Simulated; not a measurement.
# SnGeSiH8 at 2 levels of theory: results, times and hardware

SnGeSiH8 has 11 atoms, and is taken here as neutral and with spin multiplicity 1. A run at the r²SCAN-D4/def2-SVP level (116 basis functions) finished in 1.1 s, on 2 threads of an Intel Xeon 6975P-C (Granite Rapids). Every run below took under ten seconds.

Neighbour distances: Sn–H 1.80 Å, Ge–H 1.62 to 1.64 Å, Si–H 1.46 to 1.50 Å. No bond of normal length joins GeH2, SiH4 and SnH2, which come within 2.32 Å. Single points, run with an electronic-structure code. Each one ran with 2 threads of an Intel Xeon 6975P-C (Granite Rapids).

| Method | Basis | Energy (hartree) | HOMO–LUMO gap (eV) | Wall time | Notes |
| --- | --- | --- | --- | --- | --- |
| r²SCAN-D4 | def2-SVP (116 functions) | −2585.17229 | 1.30 | 1.1 s | no search from other starts; core potential |
| HF | STO-3G (62 functions) | −8305.11329 | – | 0.36 s |  |

No cost ratio is given, since the runs differ in settings.

The r²SCAN-D4/def2-SVP run was launched with `dft run input.yaml --threads 2 --pin off --max-ram 4350MiB --events-out events.jsonl --progress --plain --runs-dir runs`.

Times are wall-clock times, each measured once on a shared host, where other jobs can slow it. The program was a development build of December 2026, and later builds may differ in speed. Unless noted, its times include a search for a lower state from other starts. Results belong to these settings; their convergence is not shown here.
